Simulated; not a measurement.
The cost of calculations on C4H2Li

C4H2Li (SMILES [LiH-][C]#CC#C) has 7 atoms, and is taken here with a charge of −1 and with spin multiplicity 1. A run at the CCSD(T)/def2-SVPD level (108 basis functions) needed 3.0 s, on 2 threads of an Arm Neoverse V2.

Neighbour distances: C–C 1.23 to 1.36 Å, Li–C 2.06 Å, C–H 1.07 Å, Li–H 1.72 Å. Single points, run with an electronic-structure code. Each run used 2 threads of an Arm Neoverse V2.

Method   Basis                        Energy (hartree)  Correlation energy (hartree)  HOMO–LUMO gap (eV)  Wall time  Notes
PBE0     def2-TZVPD (183 functions)   −160.88589        –                             4.45                2.7 s      also forces
MP2      def2-TZVPPD (204 functions)  −160.69340        −0.66877                      –                   5.4 s      4 frozen orbitals
CCSD(T)  def2-SVPD (108 functions)    −160.45346        −0.60495                      –                   3.0 s      4 frozen orbitals

No ratio to PBE0/def2-TZVPD is drawn for MP2/def2-TZVPPD or CCSD(T)/def2-SVPD, since the runs differ in settings.

Another geometry was used too. Neighbour distances: C–C 1.21 to 1.36 Å, Li–C 1.99 Å, C–H 1.05 Å, Li–H 1.47 Å. Single point, computed with an electronic-structure code. Settings: def2-SVPD (108 functions); no search from other starts. r²SCAN-D4 took 1.3 s on 2 threads of an Arm Neoverse V2. Result: energy −160.81569 hartree.

The CCSD(T)/def2-SVPD run was launched with:
    dft run input.yaml --threads 2 --pin off --max-ram 4350MiB --events-out events.jsonl --progress --plain --runs-dir runs

Each time is the wall time of a single run on a shared host, where other jobs can slow it. The times of the program are those of a development build of December 2026. Unless noted, its times include a search for a lower state from other starts. The results hold for the settings shown, and need not be converged.
